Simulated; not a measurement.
# What HF and r²SCAN cost for C2H5B2

C2H5B2 (SMILES [BH3-]C1=CB1) has 9 atoms, and is taken here with a charge of −1 and with spin multiplicity 1. A run at the r²SCAN-D4/def2-SVPD level (120 basis functions) needed 3.3 s, on 2 threads of an Arm Neoverse N1. Every run below took under ten seconds.

Neighbour distances: C–C 1.38 Å, B–C 1.46 to 1.59 Å, C–H 1.08 Å, B–H 1.17 to 1.23 Å. Single points, computed with an electronic-structure code. Each run used 2 threads of an Arm Neoverse N1.

| Method | Basis | Energy (hartree) | HOMO–LUMO gap (eV) | Wall time | Notes |
| --- | --- | --- | --- | --- | --- |
| r²SCAN-D4 | def2-SVPD (120 functions) | −128.71227 | 5.00 | 3.3 s | no search from other starts |
| HF | STO-3G (25 functions) | −126.29647 | – | 0.18 s |  |

No cost ratio is given, since the runs differ in settings.

The r²SCAN-D4/def2-SVPD run was launched with `dft run input.yaml --threads 2 --pin off --max-ram 4350MiB --events-out events.jsonl --progress --plain --runs-dir runs`.

Times are wall-clock times, each measured once on a shared host, where other jobs can slow it. The program was a development build of December 2026, and later builds may differ in speed. Unless noted, its times include a search for a lower state from other starts. The results hold for the settings shown, and need not be converged.
